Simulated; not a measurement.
How long does r²SCAN take for InSi2H6Cl?

InSi2H6Cl (SMILES [SiH3][InH-]1[SiH2][Cl+]1) has 10 atoms, and is taken here as neutral and with spin multiplicity 1. A run at the r²SCAN-D4/def2-SVP level (110 basis functions) finished in 2.3 s, on 2 threads of an Intel Xeon Platinum 8259CL (Cascade Lake).

Neighbour distances include: In–Cl 2.61 Å, In–Si 2.59 to 2.60 Å, Si–Cl 2.28 Å, In–H 1.78 Å. Single points, run with an electronic-structure code. Hardware for each run: 2 threads of an Intel Xeon Platinum 8259CL (Cascade Lake).

Method     Basis                     Energy (hartree)  HOMO–LUMO gap (eV)  Wall time  Notes
r²SCAN-D4  def2-SVP (110 functions)  −1232.59282       4.10                2.3 s      no search from other starts; core potential
HF         STO-3G (60 functions)     −6712.22970       –                   0.79 s

No ratio is drawn from the two times, since the runs differ in settings.

The r²SCAN-D4/def2-SVP run was launched with:
    dft run input.yaml --threads 2 --pin off --max-ram 4350MiB --events-out events.jsonl --progress --plain --runs-dir runs

Each time is the wall time of a single run on a host shared with other jobs, which makes it rough. The program was a development build of December 2026, and later builds may differ in speed. Unless noted, its times include a search for a lower state from other starts. Results belong to these settings; their convergence is not shown here.
